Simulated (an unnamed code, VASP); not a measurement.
# In6Al10Sb16 at 3 levels of theory: results, times and hardware

The system is an interface cell of composition In6Al10Sb16. A run at the HSE06 level (32 atoms, 4×3×1 k mesh) finished in 58 s in the unnamed code, on one NVIDIA H100 GPU and 4 threads of an AMD EPYC 7R13 (Zen 3).

Cell: 32 atoms, edges of 4.354, 6.157 and 36.205 Å, angles of 90°. Single points with forces, populations and analysis of states, run with the unnamed code. Settings: a 4×3×1 k mesh; no spin polarisation. Each one ran with one NVIDIA H100 GPU and 4 threads of an AMD EPYC 7R13 (Zen 3).

| Method | Basis | Gap (eV) | Largest force (eV/Å) | Wall time |
| --- | --- | --- | --- | --- |
| r²SCAN | PAW, 500 eV | 0.53 | 0.058 | 6.2 s |
| HSE06 | PAW, 420 eV | 0.82 | 0.037 | 58 s |

No cost ratio is given, since the runs differ in settings.

The cell is the same as above. Single point with forces and stress, computed with VASP 6.6.1. Settings: plane waves to 400 eV with PAW (Al, In_d, Sb); a 6×4×1 k mesh; no spin polarisation. PBEsol result: gap 0.17 eV, largest force 0.027 eV/Å.

The HSE06 run was launched with `dft run in.yaml --threads 4 --pin off --max-ram 42750MiB --runs-dir r --events-out ev --progress --plain --backend cuda --devices 0, --max-vram 37GiB`.

Each time is the wall time of a single run on a host shared with other jobs, which makes it rough. Other jobs may have used the GPU too. The times of the unnamed code are those of a development build of December 2026. Gaps lie between the cell's highest filled and lowest empty level on the k mesh. Results belong to these settings; their convergence is not shown here.
